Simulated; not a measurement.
# The cost of calculations on Co16Al16F

The system is a supercell of composition Co16Al16F. A run at the r²SCAN level (33 atoms, 2×2×2 k mesh) finished in 23 s, on 8 threads of an Intel Xeon Platinum 8259CL (Cascade Lake).

Cell: 33 atoms, edges of 8.065 Å, angles of 60°, 11.24 Å³ per atom. Single points with forces, computed with an electronic-structure code. Settings: no spin polarisation. Each run used 8 threads of an Intel Xeon Platinum 8259CL (Cascade Lake).
- PBE (plane waves to 420 eV with PAW (an earlier set); 4×4×4 mesh): 48 s; no gap, largest force 0.125 eV/Å
- r²SCAN (plane waves to 500 eV with PAW (an earlier set); 2×2×2 mesh): 23 s; no gap, largest force 0.444 eV/Å

No ratio is drawn from the two times, since the runs differ in settings.

The r²SCAN run was launched with `dft run input.yaml --threads 8 --pin off --max-ram 18841MiB --backend cpu --events-out ev --progress --plain --runs-dir out`.

Times are wall-clock times, each measured once on a host shared with other jobs, which makes it rough. The program was a development build of December 2026, and later builds may differ in speed. The 2×2×2 mesh is coarse, and a denser one would cost more. Results belong to these settings; their convergence is not shown here.
